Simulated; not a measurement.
# ScSi15C15: results and run times by method

The system is a supercell of composition ScSi15C15 with a charge of −2 per cell. A run at the HSE06 level (31 atoms, 1×1×1 shifted k mesh) needed 33 s, on 8 threads of an Arm Neoverse V2, building on an earlier run. Every run below took under a minute.

Cell: 31 atoms, edges of 6.188, 6.188 and 10.129 Å, angles of 90°, 90° and 120°, 10.83 Å³ per atom. Single points with forces, computed with an electronic-structure code. Settings: a 1×1×1 shifted k mesh; spin-polarised; total moment held. Each one ran with 8 threads of an Arm Neoverse V2.
- PBE (plane waves to 550 eV with PAW (an earlier set)): 4.8 s; gap 0.54 eV, largest force 0.031 eV/Å, net moment 1.00 μB
- r²SCAN (plane waves to 500 eV with PAW (an earlier set)): 9.7 s; gap 0.89 eV, largest force 0.203 eV/Å, net moment 1.00 μB
- HSE06 (plane waves to 420 eV with PAW (an earlier set); started from an earlier run; also populations, field gradients and analysis of states): 33 s; largest force 0.273 eV/Å

No ratio to PBE is drawn for r²SCAN or HSE06, since the runs differ in settings. At one k point in this cell, the results of HSE06 may be off.

The HSE06 run was launched with `dft run input.yaml --threads 8 --pin off --max-ram 19783MiB --backend cpu --events-out ev --progress --plain --runs-dir out`.

Times are wall-clock times, each measured once on a host shared with other jobs, which makes it rough. The program was a development build of December 2026, and later builds may differ in speed. With spin, its times can include a search for a lower state. Gaps lie between the cell's highest filled and lowest empty level on the k mesh. The 1×1×1 mesh is coarse, and a denser one would cost more. Results belong to these settings; their convergence is not shown here.
